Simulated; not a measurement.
# C2H8CuP at 3 levels of theory: results, times and hardware

C2H8CuP has 12 atoms, and is taken here as neutral and with spin multiplicity 3, which need not be its ground state. A run at the PBE0-D4/def2-TZVP level (192 basis functions) took 23 s, on 4 threads of an Arm Neoverse V1.

Neighbour distances include: Cu–P 2.20 Å, C–P 1.85 Å, Cu–H 1.53 Å, P–H 1.44 Å. Single points, run with an electronic-structure code. Settings: def2-TZVP (192 functions); unrestricted; no search from other starts. Each run used 4 threads of an Arm Neoverse V1.
- PBE-D4 (started from an earlier run): 9.0 s; energy −2062.29394 hartree
- r²SCAN-D4 (started from an earlier run): 21 s; energy −2062.72215 hartree
- PBE0-D4: 23 s; energy −2062.33434 hartree

No ratio to PBE-D4 is drawn for r²SCAN-D4 or PBE0-D4, because of different settings or a start from an earlier run.

The PBE0-D4 run was launched with `dft run in.yaml --threads 4 --pin off --events-out ev --progress --plain --max-ram 3916MiB`.

Each time is the wall time of a single run on a shared host, where other jobs can slow it. The times of the program are those of a development build of December 2026. The results hold for the settings shown, and need not be converged.
